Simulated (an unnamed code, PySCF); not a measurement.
The cost of calculations on C2H4ClF

C2H4ClF (SMILES CC(F)Cl) has 8 atoms, and is taken here as neutral and with spin multiplicity 3, which need not be its ground state. A run at the MP2/6-311++G(2d,2p) level (156 basis functions) took 2.0 min in PySCF, on 1 thread of an Arm Neoverse V1.

Neighbour distances: C–Cl 1.79 Å, C–F 1.35 Å, C–C 1.50 Å, C–H 1.10 Å. Single point, computed with the unnamed code. Settings: def2-TZVPD (196 functions); unrestricted; PBE0. Result: energy −638.16768 hartree.

Another geometry was used too. Neighbour distances: C–Cl 1.78 Å, C–F 1.36 Å, C–C 1.50 Å, C–H 1.09 Å. Single point, computed with PySCF 2.14.0. Settings: 6-311++G(2d,2p) (156 functions); unrestricted. MP2 (8 frozen orbitals) took 2.0 min on 1 thread of an Arm Neoverse V1. Result: energy −637.50608 hartree, correlation energy −0.68172 hartree.

The MP2/6-311++G(2d,2p) run was launched with:
    OMP_NUM_THREADS=1 python job.py

Each time is the wall time of a single run on a host shared with other jobs, which makes it rough. Results belong to these settings; their convergence is not shown here.
